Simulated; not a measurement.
# How long does CCSD(T) take for Al2O3?

Al2O3 has 5 atoms, and is taken here with a charge of −1 and with spin multiplicity 2. A run at the CCSD(T)/def2-TZVPPD level (216 basis functions) needed 16 min, on 4 threads of an Arm Neoverse V1, building on an earlier run.

Neighbour distances: Al–O 1.65 to 1.76 Å. Single points, run with an electronic-structure code. Settings: unrestricted; no search from other starts; started from an earlier run. Each run used 4 threads of an Arm Neoverse V1.

| Method | Basis | Energy (hartree) | Correlation energy (hartree) | Wall time | Notes |
| --- | --- | --- | --- | --- | --- |
| LDA | def2-TZVPD (206 functions) | −707.14400 | – | 1.5 s |  |
| PBE-D4 | def2-TZVPD (206 functions) | −710.32991 | – | 3.1 s | also forces |
| r²SCAN-D4 | def2-TZVPD (206 functions) | −710.65587 | – | 6.0 s |  |
| PBE0-D4 | def2-TZVPD (206 functions) | −710.33477 | – | 4.4 s |  |
| ωB97X-V | def2-TZVPD (206 functions) | −710.62806 | – | 10 s |  |
| B2PLYP | def2-TZVPD (206 functions) | −710.45530 | – | 5.5 s | 13 frozen orbitals |
| MP2 | def2-TZVPD (206 functions) | −709.53574 | −0.89332 | 3.6 s | 13 frozen orbitals |
| CCSD(T) | def2-TZVPPD (216 functions) | −709.56195 | −0.91909 | 16 min | 13 frozen orbitals |

No ratio to PBE-D4/def2-TZVPD is drawn for the higher levels, since the runs differ in settings.

The CCSD(T)/def2-TZVPPD run was launched with `dft run in.yaml --threads 4 --pin off --events-out ev --progress --plain --max-ram 4787MiB`.

Times are wall-clock times, each measured once on a shared host, where other jobs can slow it. The times of the program are those of a development build of December 2026. The results hold for the settings shown, and need not be converged.
